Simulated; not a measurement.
# InSi2H3Cl at 2 levels of theory: results, times and hardware

InSi2H3Cl has 7 atoms, and is taken here with a charge of +1 and with spin multiplicity 1. A run at the r²SCAN-D4/def2-SVP level (95 basis functions) finished in 2.2 s, on 1 thread of an Intel Xeon Platinum 8488C (Sapphire Rapids).

Neighbour distances: In–Cl 2.73 Å, Si–Cl 2.18 Å, Si–Si 2.37 Å, Si–H 1.46 to 1.50 Å. Single points, computed with an electronic-structure code. Each run used 1 thread of an Intel Xeon Platinum 8488C (Sapphire Rapids).

| Method | Basis | Energy (hartree) | HOMO–LUMO gap (eV) | Wall time | Notes |
| --- | --- | --- | --- | --- | --- |
| r²SCAN-D4 | def2-SVP (95 functions) | −1230.54498 | 1.67 | 2.2 s | no search from other starts; core potential |
| HF | STO-3G (57 functions) | −6710.29266 | – | 0.76 s |  |

No ratio is drawn from the two times, since the runs differ in settings.

The r²SCAN-D4/def2-SVP run was launched with `dft run input.yaml --threads 1 --pin off --max-ram 2610MiB --events-out events.jsonl --progress --plain --runs-dir runs`.

Times are wall-clock times, each measured once on a shared host, where other jobs can slow it. The program was a development build of December 2026, and later builds may differ in speed. Unless noted, its times include a search for a lower state from other starts. The results hold for the settings shown, and need not be converged.
